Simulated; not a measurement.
The cost of calculations on CaY15O23

The system is a supercell of composition CaY15O23 with a charge of −1 per cell. A run at the HSE06 level (39 atoms, 1×1×1 shifted k mesh) took 31 s, on 8 threads of an Intel Xeon Platinum 8581C (Emerald Rapids), building on an earlier run. Every run below took under a minute.

Cell: 39 atoms, edges of 9.229 Å, angles of 109.5°, 15.52 Å³ per atom. Single points with forces, computed with an electronic-structure code. Settings: a 1×1×1 shifted k mesh; no spin polarisation. Each one ran with 8 threads of an Intel Xeon Platinum 8581C (Emerald Rapids).

Method  Basis                         Gap (eV)  Largest force (eV/Å)  Wall time  Notes
PBE     PAW (an earlier set), 550 eV  1.24      0.025                 4.3 s
r²SCAN  PAW (an earlier set), 500 eV  1.45      0.100                 4.9 s
HSE06   PAW (an earlier set), 420 eV  1.99      0.144                 31 s       started from an earlier run; also populations and analysis of states

No ratio to PBE is drawn for r²SCAN or HSE06, since the runs differ in settings.

The HSE06 run was launched with:
    dft run input.yaml --threads 8 --pin off --max-ram 18841MiB --backend cpu --events-out ev --progress --plain --runs-dir out

Times are wall-clock times, each measured once on a host shared with other jobs, which makes it rough. The program was a development build of December 2026, and later builds may differ in speed. Gaps lie between the cell's highest filled and lowest empty level on the k mesh. The 1×1×1 mesh is coarse, and a denser one would cost more. The results hold for the settings shown, and need not be converged.
